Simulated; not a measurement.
# Al4S4Cl4: results and run times by method

Al4S4Cl4 has 12 atoms, and is taken here as neutral and with spin multiplicity 1. A run at the MP2/def2-SVP level (216 basis functions) finished in 9.0 s, on 4 threads of an Arm Neoverse V1, building on an earlier run. Every run below took under a minute.

Neighbour distances: Al–Cl 2.09 Å, Al–S 2.32 Å, Al–Al 3.01 Å. Single points, run with an electronic-structure code. Settings: no search from other starts. Hardware for each run: 4 threads of an Arm Neoverse V1.

| Method | Basis | Energy (hartree) | Correlation energy (hartree) | HOMO–LUMO gap (eV) | Wall time | Notes |
| --- | --- | --- | --- | --- | --- | --- |
| LDA | def2-TZVP (444 functions) | −4388.66539 | – | 5.04 | 10 s | started from an earlier run |
| PBE-D4 | def2-TZVP (444 functions) | −4402.28359 | – | 5.19 | 16 s | started from an earlier run |
| r²SCAN-D4 | def2-TZVP (444 functions) | −4403.92371 | – | 5.87 | 33 s | started from an earlier run |
| HF | 6-31G (156 functions) | −4395.98218 | – | 12.96 | 3.6 s |  |
| B3LYP-D4 | 6-31G (156 functions) | −4403.77349 | – | 6.80 | 6.5 s |  |
| PBE0-D4 | def2-TZVP (444 functions) | −4402.65740 | – | 7.18 | 45 s | started from an earlier run; also forces |
| r²SCAN0-D4 | def2-TZVP (444 functions) | −4403.88218 | – | 7.57 | 55 s | started from an earlier run |
| MP2 | def2-SVP (216 functions) | −4396.47549 | −1.26359 | – | 9.0 s | 60 frozen orbitals; started from an earlier run |

At the same numerical settings on the same kind of machine, B3LYP-D4/6-31G took about 1.8 times as long as HF/6-31G. No ratio to HF/6-31G is drawn for PBE0-D4/def2-TZVP, r²SCAN0-D4/def2-TZVP or MP2/def2-SVP, since the runs differ in settings.

The MP2/def2-SVP run was launched with `dft run in.yaml --threads 4 --pin off --events-out ev --progress --plain --max-ram 6963MiB`.

Each time is the wall time of a single run on a host shared with other jobs, which makes it rough. The program was a development build of December 2026, and later builds may differ in speed. The results hold for the settings shown, and need not be converged.
